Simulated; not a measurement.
# C3H5FSi: results and run times by method

C3H5FSi (SMILES FC=C1C[SiH2]1) has 10 atoms, and is taken here as neutral and with spin multiplicity 1. A run at the CCSD(T)/def2-TZVPP level (236 basis functions) needed 1.9 min, on 4 threads of an Arm Neoverse V1. Every run below took under five minutes.

Neighbour distances include: Si–C 1.81 to 1.87 Å, C–F 1.34 Å, C–C 1.31 to 1.51 Å, Si–H 1.48 Å. Single points, computed with an electronic-structure code. Each run used 4 threads of an Arm Neoverse V1.

| Method | Basis | Energy (hartree) | Correlation energy (hartree) | HOMO–LUMO gap (eV) | Dipole (D) | Wall time | Notes |
| --- | --- | --- | --- | --- | --- | --- | --- |
| PBE-D4 | def2-TZVPP (236 functions) | −506.28702 | – | 4.80 | 1.47 | 3.4 s | also forces |
| r²SCAN-D4 | def2-TZVPP (236 functions) | −506.54174 | – | 5.21 | 1.54 | 6.0 s | also forces |
| B3LYP-D4 | def2-TZVPP (236 functions) | −506.71546 | – | 6.52 | 1.61 | 5.5 s | also forces |
| PBE0-D4 | def2-TZVPP (236 functions) | −506.32383 | – | 6.94 | – | 3.6 s |  |
| ωB97X-V | def2-TZVPP (236 functions) | −506.56320 | – | 11.47 | – | 8.0 s |  |
| B2PLYP | def2-TZVPP (236 functions) | −506.39517 | – | – | – | 7.0 s | 9 frozen orbitals |
| MP2 | def2-QZVPP (448 functions) | −505.82710 | −0.91311 | – | – | 27 s | 9 frozen orbitals |
| CCSD(T) | def2-TZVPP (236 functions) | −505.81804 | −0.92246 | – | – | 1.9 min | 9 frozen orbitals |

With matching settings and hardware, r²SCAN-D4/def2-TZVPP took about 1.8 times as long as PBE-D4/def2-TZVPP, and B3LYP-D4/def2-TZVPP about 1.6 times. No ratio to PBE-D4/def2-TZVPP is drawn for the other higher levels, since the runs differ in settings.

The CCSD(T)/def2-TZVPP run was launched with `dft run in.yaml --threads 4 --pin off --events-out ev --progress --plain --max-ram 10444MiB`.

Each time is the wall time of a single run on a host shared with other jobs, which makes it rough. The times of the program are those of a development build of December 2026. Unless noted, its times include a search for a lower state from other starts. The results hold for the settings shown, and need not be converged.
